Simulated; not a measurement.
# The cost of calculations on La3Au2Cd3

The system is a crystal of composition La3Au2Cd3. A run at the r²SCAN level (8 atoms, 6×6×4 k mesh) took 2.2 min, on 1 thread of an Intel Xeon Platinum 8259CL (Cascade Lake). Every run below took under five minutes.

Cell: 8 atoms, space group Pmmm, edges of 5.035, 5.529 and 7.734 Å, angles of 90°, 26.91 Å³ per atom. Single points with forces and stress, computed with an electronic-structure code. Settings: no spin polarisation. Hardware for each run: 1 thread of an Intel Xeon Platinum 8259CL (Cascade Lake).

| Method | Basis | k mesh | Gap (eV) | Pressure (GPa) | Largest force (eV/Å) | Wall time |
| --- | --- | --- | --- | --- | --- | --- |
| PBE | PAW, 420 eV | 4×4×4 | none | 0.0 | 0.017 | 36 s |
| r²SCAN | PAW, 500 eV | 6×6×4 | none | −1.0 | 0.108 | 2.2 min |

No cost ratio is given, since the runs differ in settings.

The r²SCAN run was launched with `dft run input.yaml --threads 1 --pin off --max-ram 2560MiB --backend cpu --events-out ev --progress --plain --runs-dir out`.

Each time is the wall time of a single run on a shared host, where other jobs can slow it. The times of the program are those of a development build of December 2026. The results hold for the settings shown, and need not be converged.
